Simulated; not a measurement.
# Ga4Al3SbN8 at 2 levels of theory: results, times and hardware

The system is a crystal of composition Ga4Al3SbN8. A relaxation of cell and atoms at the r²SCAN level (16 atoms, 6×6×6 k mesh) needed 3.0 min, on 2 threads of a virtual AMD Turin (Zen 5). Every run below took under ten minutes.

Starting cell: 16 atoms, space group P3m1, edges of 5.636, 6.333 and 6.333 Å, angles of 120°, 90° and 90°, 12.23 Å³ per atom. Relaxation of cell and atoms, computed with an electronic-structure code. Settings: plane waves to 500 eV with PAW; a 6×6×6 k mesh; no spin polarisation. r²SCAN took 3.0 min on 2 threads of a virtual AMD Turin (Zen 5). Result: relaxed volume 11.78 Å³/atom, gap 1.24 eV.

Starting cell: 16 atoms, space group P3m1, edges of 5.492, 6.283 and 6.283 Å, angles of 120°, 90° and 90°, 11.74 Å³ per atom. Relaxation of cell and atoms, computed with an electronic-structure code. Settings: plane waves to 420 eV with PAW; a 6×6×6 k mesh; no spin polarisation. LDA took 6.5 min on 2 threads of an Arm Neoverse V1. Result: relaxed volume 11.48 Å³/atom, gap 1.00 eV.

The r²SCAN run was launched with `dft run input.yaml --threads 2 --pin off --max-ram 5120MiB --backend cpu --events-out ev --progress --plain --runs-dir out`.

Each time is the wall time of a single run on a shared host, where other jobs can slow it. The times of the program are those of a development build of December 2026. Gaps are read on the k mesh, which can miss the band edges. Results belong to these settings; their convergence is not shown here.
